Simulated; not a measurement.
# How long does CCSD(T) take for C4H4N2OS2?

C4H4N2OS2 (SMILES OCC(=S)c1cnsn1) has 13 atoms, and is taken here as neutral and with spin multiplicity 1. A run at the CCSD(T)/def2-SVP level (154 basis functions) finished in 49 s, on 4 threads of an Arm Neoverse V1. Every run below took under a minute.

Neighbour distances include: N–S 1.64 to 1.66 Å, C–S 1.64 Å, C–O 1.38 Å, C–N 1.32 to 1.33 Å. Single points, computed with an electronic-structure code. Each run used 4 threads of an Arm Neoverse V1.
- MP2 (def2-TZVPP, 357 functions; 17 frozen orbitals): 18 s; energy −1134.34162 hartree, correlation energy −1.62364 hartree
- CCSD(T) (def2-SVP, 154 functions; 17 frozen orbitals): 49 s; energy −1133.43506 hartree, correlation energy −1.39806 hartree

No ratio is drawn from the two times, since the runs differ in settings.

Another geometry was used too. Neighbour distances include: N–S 1.61 to 1.63 Å, C–S 1.64 Å, C–O 1.39 Å, C–N 1.31 to 1.33 Å. Single point, run with an electronic-structure code. Settings: def2-SVP (154 functions); no search from other starts. r²SCAN-D4 took 2.8 s on 4 threads of an Arm Neoverse V1. Result: energy −1135.16919 hartree.

The CCSD(T)/def2-SVP run was launched with `dft run input.yaml --threads 4 --pin off --max-ram 7830MiB --events-out events.jsonl --progress --plain --runs-dir runs`.

Each time is the wall time of a single run on a shared host, where other jobs can slow it. The program was a development build of December 2026, and later builds may differ in speed. Unless noted, its times include a search for a lower state from other starts. The results hold for the settings shown, and need not be converged.
